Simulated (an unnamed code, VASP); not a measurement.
The cost of calculations on SbTeBr

The system is a slab of composition SbTeBr. A run at the HSE06 level (3 atoms, 6×6×1 k mesh) took 2.4 min in the unnamed code, on 4 threads of an Arm Neoverse V1.

Cell: 3 atoms, edges of 4.216, 4.216 and 30.312 Å, angles of 90°, 90° and 120°. Single points with forces and stress, computed with the unnamed code. Settings: no spin polarisation. Hardware for each run: 4 threads of an Arm Neoverse V1.

Method   Basis        k mesh   Gap (eV)  Largest force (eV/Å)  Wall time  Notes
PBE      PAW, 420 eV  6×6×1    1.36      0.168                 2.7 s
r²SCAN   PAW, 500 eV  12×12×1  1.60      0.015                 20 s       also bands on a path and fields on a grid
HF       PAW, 420 eV  6×6×1    6.71      0.417                 6.4 min    also bands on a path
HSE06    PAW, 420 eV  6×6×1    1.91      0.139                 2.4 min
LC-ωPBE  PAW, 420 eV  6×6×1    5.91      0.605                 5.1 min
PBE0     PAW, 420 eV  6×6×1    2.53      0.146                 3.5 min    also bands on a path

On like hardware and at like settings, HSE06 took about 54 times as long as PBE. No ratio to PBE is drawn for r²SCAN, LC-ωPBE or PBE0, because of different settings or possibly different loads on the hosts. From PBE to HSE06 the gap goes from 1.36 to 1.91 eV.

The starting cell is the same as above. Relaxation of the atoms and part of the cell, run with the unnamed code. Settings: plane waves to 420 eV with PAW; a 6×6×1 k mesh; no spin polarisation. HSE06 took 7.8 min on 4 threads of an Arm Neoverse V1. Result: gap 1.87 eV.

Another structure of this composition: 3 atoms, edges of 4.096, 4.096 and 30.797 Å, angles of 90°, 90° and 120°. Single points with forces and stress, run with VASP 6.6.1. Settings: no spin polarisation. Each run used 1 MPI rank on an AMD EPYC (Zen 5).

Method  Basis                     k mesh   Gap (eV)  Largest force (eV/Å)  Notes
PBE     PAW (Br, Sb, Te), 400 eV  12×12×1  1.48      0.195
r²SCAN  PAW (Br, Sb, Te), 440 eV  6×6×1    1.68      0.049
PBE0    PAW (Br, Sb, Te), 400 eV  6×6×1    2.68      0.279                 also fields on a grid

Another structure of this composition, at the start: 3 atoms, edges of 4.244, 4.244 and 30.312 Å, angles of 90°, 90° and 120°. Relaxations of the atoms and part of the cell, computed with the unnamed code. Further output: fields on a grid. Settings: a 6×6×1 k mesh; no spin polarisation. Each one ran with 4 threads of an Arm Neoverse V1.

Method  Basis        Gap (eV)  Wall time
PBEsol  PAW, 420 eV  1.37      14 s
r²SCAN  PAW, 500 eV  1.61      41 s

No cost ratio is given, since the runs differ in settings.

The HSE06 (single point) run was launched with:
    dft run input.yaml --threads 4 --pin off --max-ram 4608MiB --backend cpu --events-out ev --progress --plain --runs-dir out

Times are wall-clock times, each measured once on a host shared with other jobs, which makes it rough. The times of the unnamed code are those of a development build of December 2026. Gaps lie between the cell's highest filled and lowest empty level on the k mesh. The results hold for the settings shown, and need not be converged.
